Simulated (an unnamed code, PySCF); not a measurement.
# C6H5B2F at 4 levels of theory: results, times and hardware

C6H5B2F (SMILES C#CB1C=CBC(F)=C1) has 14 atoms, and is taken here as neutral and with spin multiplicity 1. A run at the CCSD(T)/def2-SVP level (151 basis functions) needed 42 s in the unnamed code, on 4 threads of an Arm Neoverse V1.

Neighbour distances include: C–F 1.35 Å, C–C 1.22 to 1.36 Å, B–C 1.52 to 1.58 Å, C–H 1.07 to 1.10 Å. Single points, computed with the unnamed code. Hardware for each run: 4 threads of an Arm Neoverse V1.
- MP2 (def2-TZVPP, 349 functions; 9 frozen orbitals): 11 s; energy −380.32916 hartree, correlation energy −1.33573 hartree
- CCSD(T) (def2-SVP, 151 functions; 9 frozen orbitals): 42 s; energy −379.74802 hartree, correlation energy −1.18707 hartree

No cost ratio is given, since the runs differ in settings.

Another geometry was used too. Neighbour distances include: C–F 1.36 Å, C–C 1.21 to 1.35 Å, B–C 1.50 to 1.57 Å, C–H 1.05 to 1.09 Å. NMR calculation with field gradients and a triplet excitation, run with PySCF 2.14.0 (with in-house routines). Settings: pcSseg-1 (178 functions); density fitting; PBE0. Result: mean C shielding 36.8 ppm, mean H shielding 25.24 ppm, HOMO–LUMO gap 3.79 eV.

Neighbour distances include: C–F 1.36 Å, C–C 1.21 to 1.35 Å, B–C 1.50 to 1.57 Å, C–H 1.05 to 1.09 Å. Single point, computed with the unnamed code. Settings: def2-SVP (151 functions); no search from other starts. r²SCAN-D4 took 2.0 s on 4 threads of an Arm Neoverse V1. Result: energy −380.59093 hartree.

The CCSD(T)/def2-SVP run was launched with `dft run input.yaml --threads 4 --pin off --max-ram 7830MiB --events-out events.jsonl --progress --plain --runs-dir runs`.

Times are wall-clock times, each measured once on a shared host, where other jobs can slow it. The times of the unnamed code are those of a development build of December 2026. Unless noted, its times include a search for a lower state from other starts. The results hold for the settings shown, and need not be converged.
